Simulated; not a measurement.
# CBrGeLi: results and run times by method

CBrGeLi has 4 atoms, and is taken here as neutral and with spin multiplicity 1. A run at the r²SCAN-D4/def2-SVP level (87 basis functions) needed 6.3 s, on 1 thread of an AMD EPYC (Zen 3).

Neighbour distances include: Ge–Br 2.68 Å, Ge–C 1.75 Å, Li–Br 2.58 Å, Li–Ge 2.53 Å. Single points, run with an electronic-structure code. Each run used 1 thread of an AMD EPYC (Zen 3).

| Method | Basis | Energy (hartree) | Wall time | Notes |
| --- | --- | --- | --- | --- |
| r²SCAN-D4 | def2-SVP (87 functions) | −4696.03039 | 6.3 s | no search from other starts |
| HF | STO-3G (46 functions) | −4640.99227 | 8.7 s |  |

No cost ratio is given, since the runs differ in settings. A busy host probably lengthened the run of HF/STO-3G.

The r²SCAN-D4/def2-SVP run was launched with `dft run input.yaml --threads 1 --pin off --max-ram 2610MiB --events-out events.jsonl --progress --plain --runs-dir runs`.

Each time is the wall time of a single run on a shared host, where other jobs can slow it. The program was a development build of December 2026, and later builds may differ in speed. Unless noted, its times include a search for a lower state from other starts. The results hold for the settings shown, and need not be converged.
